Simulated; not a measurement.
How long does r²SCAN take for InGaH3O2?

InGaH3O2 has 7 atoms, and is taken here as neutral and with spin multiplicity 2. A run at the r²SCAN-D4/def2-SVP level (101 basis functions) took 4.8 s, on 2 threads of an Arm Neoverse V2. Every run below took under a minute.

Neighbour distances: In–O 2.35 to 2.36 Å, Ga–O 2.00 to 2.04 Å, O–H 0.96 Å. No bond of normal length joins InGaH2O2 and H, which come within 1.93 Å. Single points, run with an electronic-structure code. Settings: unrestricted. Each run used 2 threads of an Arm Neoverse V2.

Method     Basis                     Energy (hartree)  Wall time  Notes
r²SCAN-D4  def2-SVP (101 functions)  −2266.90730       4.8 s      no search from other starts; core potential
HF         STO-3G (58 functions)     −7733.23339       21 s

No ratio is drawn from the two times, since the runs differ in settings. ⟨S²⟩ of the unrestricted determinant reaches 1.79, against 0.75 for a pure spin state.

The r²SCAN-D4/def2-SVP run was launched with:
    dft run input.yaml --threads 2 --pin off --max-ram 4350MiB --events-out events.jsonl --progress --plain --runs-dir runs

Each time is the wall time of a single run on a shared host, where other jobs can slow it. The program was a development build of December 2026, and later builds may differ in speed. Unless noted, its times include a search for a lower state from other starts. The results hold for the settings shown, and need not be converged.
